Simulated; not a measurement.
# Timings for C2H5FO2Si: ωB97X and PBE-QIDH

C2H5FO2Si has 11 atoms, and is taken here with a charge of −1 and with spin multiplicity 2. A run at the PBE-QIDH/def2-mTZVP level (142 basis functions) took 23 s, on 4 threads of an Arm Neoverse N1. Every run below took under a minute.

Neighbour distances include: Si–F 1.59 Å, Si–O 1.69 Å, C–O 1.21 to 1.34 Å, C–C 1.49 Å. Single points, run with an electronic-structure code. Settings: unrestricted; no search from other starts. Each one ran with 4 threads of an Arm Neoverse N1.
- ωB97X (6-31++G**, 142 functions; density fitting): 12 s; energy −619.00650 hartree
- PBE-QIDH (def2-mTZVP, 142 functions; 10 frozen orbitals; also forces): 23 s; energy −618.49462 hartree

No ratio is drawn from the two times, since the runs differ in settings.

The PBE-QIDH/def2-mTZVP run was launched with `dft run in.yaml --threads 4 --pin off --events-out ev --progress --plain --max-ram 10444MiB`.

Times are wall-clock times, each measured once on a host shared with other jobs, which makes it rough. The program was a development build of December 2026, and later builds may differ in speed. Results belong to these settings; their convergence is not shown here.
